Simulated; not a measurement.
# What PBE and CCSD(T) cost for C2H7NSn

C2H7NSn (SMILES C[C](=N)[SnH3]) has 11 atoms, and is taken here as neutral and with spin multiplicity 1. A run at the CCSD(T)/def2-TZVPP level (241 basis functions) needed 2.4 min, on 4 threads of an Arm Neoverse V2. Every run below took under five minutes.

Neighbour distances include: Sn–C 2.18 Å, C–N 1.27 Å, C–C 1.50 Å, Sn–H 1.71 Å. Single points, computed with an electronic-structure code. Settings: core potential. Each run used 4 threads of an Arm Neoverse V2.

| Method | Basis | Energy (hartree) | Correlation energy (hartree) | HOMO–LUMO gap (eV) | Dipole (D) | Wall time | Notes |
| --- | --- | --- | --- | --- | --- | --- | --- |
| PBE-D4 | def2-TZVPP (241 functions) | −349.30242 | – | 4.03 | 1.23 | 2.0 s | also forces |
| r²SCAN-D4 | def2-TZVPP (241 functions) | −349.47835 | – | 4.45 | 1.33 | 3.9 s | also forces |
| PBE0-D4 | def2-TZVPP (241 functions) | −349.32485 | – | 6.36 | – | 2.1 s |  |
| ωB97M-V | def2-TZVPP (241 functions) | −349.35757 | – | 10.49 | 1.56 | 9.0 s | also forces |
| ωB97X-V | def2-TZVPP (241 functions) | −349.41935 | – | 10.93 | – | 6.5 s |  |
| B2PLYP | def2-TZVPP (241 functions) | −349.14689 | – | – | – | 4.4 s | 7 frozen orbitals |
| MP2 | def2-QZVPP (463 functions) | −348.74486 | −1.12566 | – | – | 17 s | 7 frozen orbitals |
| CCSD(T) | def2-TZVPP (241 functions) | −348.55574 | −0.94460 | – | – | 2.4 min | 7 frozen orbitals |

At the same numerical settings on the same kind of machine, r²SCAN-D4/def2-TZVPP took about 1.9 times as long as PBE-D4/def2-TZVPP, and ωB97M-V/def2-TZVPP about 4.5 times. No ratio to PBE-D4/def2-TZVPP is drawn for the other higher levels, since the runs differ in settings.

The CCSD(T)/def2-TZVPP run was launched with `dft run in.yaml --threads 4 --pin off --events-out ev --progress --plain --max-ram 10444MiB`.

Times are wall-clock times, each measured once on a host shared with other jobs, which makes it rough. The program was a development build of December 2026, and later builds may differ in speed. Unless noted, its times include a search for a lower state from other starts. The results hold for the settings shown, and need not be converged.
